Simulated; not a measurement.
# SnGeSiH5F: results and run times by method

SnGeSiH5F has 9 atoms, and is taken here as neutral and with spin multiplicity 1. A run at the CCSD(T)/def2-SVP level (115 basis functions) needed 11 s, on 2 threads of an Intel Xeon 6975P-C (Granite Rapids). Every run below took under a minute.

Neighbour distances include: Sn–Ge 2.69 Å, Sn–Si 2.66 Å, Ge–F 2.08 Å, Si–F 1.78 Å. Single points, run with an electronic-structure code. Settings: core potential. Each one ran with 2 threads of an Intel Xeon 6975P-C (Granite Rapids).

| Method | Basis | Energy (hartree) | Correlation energy (hartree) | Wall time | Notes |
| --- | --- | --- | --- | --- | --- |
| MP2 | def2-TZVPP (241 functions) | −2681.02455 | −0.95578 | 6.3 s | 19 frozen orbitals |
| CCSD(T) | def2-SVP (115 functions) | −2680.24477 | −0.67805 | 11 s | 19 frozen orbitals |

No cost ratio is given, since the runs differ in settings.

The CCSD(T)/def2-SVP run was launched with `dft run input.yaml --threads 2 --pin off --max-ram 4350MiB --events-out events.jsonl --progress --plain --runs-dir runs`.

Times are wall-clock times, each measured once on a host shared with other jobs, which makes it rough. The program was a development build of December 2026, and later builds may differ in speed. Unless noted, its times include a search for a lower state from other starts. Results belong to these settings; their convergence is not shown here.
